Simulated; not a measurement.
# C2PSe: results and run times by method

C2PSe (SMILES [C][P].[C][Se]) has 4 atoms, and is taken here as neutral and with spin multiplicity 2. A run at the r²SCAN-D4/def2-SVP level (78 basis functions) finished in 7.2 s, on 1 thread of an Intel Xeon at 2.5 GHz (Skylake/Cascade Lake). Every run below took under a minute.

Neighbour distances: C–Se 1.65 Å, C–P 1.56 Å. No bond of normal length joins CSe and CP, which come within 3.43 Å. Single points, run with an electronic-structure code. Settings: unrestricted. Each one ran with 1 thread of an Intel Xeon at 2.5 GHz (Skylake/Cascade Lake).
- r²SCAN-D4 (def2-SVP, 78 functions; no search from other starts): 7.2 s; energy −2818.31238 hartree
- HF (STO-3G, 37 functions): 11 s; energy −2785.01399 hartree

No ratio is drawn from the two times, since the runs differ in settings. ⟨S²⟩ of the unrestricted determinant reaches 1.86, against 0.75 for a pure spin state.

The r²SCAN-D4/def2-SVP run was launched with `dft run input.yaml --threads 1 --pin off --max-ram 2610MiB --events-out events.jsonl --progress --plain --runs-dir runs`.

Times are wall-clock times, each measured once on a shared host, where other jobs can slow it. The times of the program are those of a development build of December 2026. Unless noted, its times include a search for a lower state from other starts. The results hold for the settings shown, and need not be converged.
